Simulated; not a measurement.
# TiGa26P27 at 3 levels of theory: results, times and hardware

The system is a supercell of composition TiGa26P27 with a charge of −1 per cell. A run at the HSE06 level (54 atoms, 1×1×1 shifted k mesh) took 47 s, on one NVIDIA H100 GPU and 4 threads of an AMD EPYC 7R13 (Zen 3), building on an earlier run. Every run below took under a minute.

Cell: 54 atoms, edges of 11.565 Å, angles of 60°, 20.25 Å³ per atom. Single points with forces, run with an electronic-structure code. Settings: spin-polarised; total moment held. Each run used one NVIDIA H100 GPU and 4 threads of an AMD EPYC 7R13 (Zen 3).

| Method | Basis | k mesh | Gap (eV) | Largest force (eV/Å) | Net moment (μB) | Wall time | Notes |
| --- | --- | --- | --- | --- | --- | --- | --- |
| PBE | PAW (an earlier set), 420 eV | 2×2×2 shifted | 0.30 | 0.023 | 2.00 | 16 s | started from an earlier run; also populations, field gradients and analysis of states |
| r²SCAN | PAW (an earlier set), 500 eV | 2×2×2 shifted | 0.61 | 0.312 | 2.00 | 12 s |  |
| HSE06 | PAW (an earlier set), 420 eV | 1×1×1 shifted | – | 0.509 | – | 47 s | started from an earlier run; also populations, field gradients and analysis of states |

No ratio to PBE is drawn for r²SCAN or HSE06, since the runs differ in settings. At one k point in this cell, the results of HSE06 may be off.

Each time is the wall time of a single run on a shared host, where other jobs can slow it. Other jobs may have used the GPU too. The times of the program are those of a development build of December 2026. With spin, its times can include a search for a lower state. Gaps lie between the cell's highest filled and lowest empty level on the k mesh. Some runs may not have reached the lowest state. The results hold for the settings shown, and need not be converged.
